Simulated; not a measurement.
What LDA and CCSD(T) cost for C2H6F2NSc

C2H6F2NSc has 12 atoms, and is taken here as neutral and with spin multiplicity 1. A run at the CCSD(T)/def2-SVP level (131 basis functions) took 19 s, on 4 threads of an Arm Neoverse V2. Every run below took under a minute.

Neighbour distances include: Sc–F 1.86 Å, Sc–N 1.96 Å, Sc–C 3.02 Å, C–N 1.44 Å. Single points, computed with an electronic-structure code. Each one ran with 4 threads of an Arm Neoverse V2.

Method     Basis                       Energy (hartree)  Correlation energy (hartree)  HOMO–LUMO gap (eV)  Dipole (D)  Wall time  Notes
LDA        def2-TZVPP (303 functions)  −1090.91404       –                             2.61                –           1.8 s
BLYP-D4    def2-TZVPP (303 functions)  −1095.28181       –                             2.53                –           3.4 s
B97M-V     def2-TZVPP (303 functions)  −1095.03907       –                             3.08                –           14 s
r²SCAN-D4  def2-TZVPP (303 functions)  −1095.12508       –                             3.21                2.39        7.0 s      also forces
HSE06-D4   def2-TZVPP (303 functions)  −1094.75216       –                             3.96                –           4.7 s
LC-ωPBE    def2-TZVPP (303 functions)  −1094.95561       –                             9.44                –           3.7 s
PBE0-D4    def2-TZVPP (303 functions)  −1094.77687       –                             4.73                –           4.4 s
B2PLYP     def2-TZVPP (303 functions)  −1094.93402       –                             –                   –           9.0 s      10 frozen orbitals
MP2        def2-TZVPP (303 functions)  −1094.03380       −1.36977                      –                   –           5.5 s      10 frozen orbitals
RPA@PBE    def2-TZVPP (303 functions)  −1094.70780       −2.15337                      –                   –           9.5 s      10 frozen orbitals
CCSD(T)    def2-SVP (131 functions)    −1093.29019       −1.12794                      –                   –           19 s       10 frozen orbitals

On like hardware and at like settings, B2PLYP/def2-TZVPP took about 5.0 times as long as LDA/def2-TZVPP, MP2/def2-TZVPP about 3.1 times and RPA@PBE/def2-TZVPP about 5.3 times. No ratio to LDA/def2-TZVPP is drawn for r²SCAN-D4/def2-TZVPP or CCSD(T)/def2-SVP, since the runs differ in settings.

The CCSD(T)/def2-SVP run was launched with:
    dft run in.yaml --threads 4 --pin off --events-out ev --progress --plain --max-ram 11315MiB

Times are wall-clock times, each measured once on a host shared with other jobs, which makes it rough. The times of the program are those of a development build of December 2026. Unless noted, its times include a search for a lower state from other starts. Results belong to these settings; their convergence is not shown here.
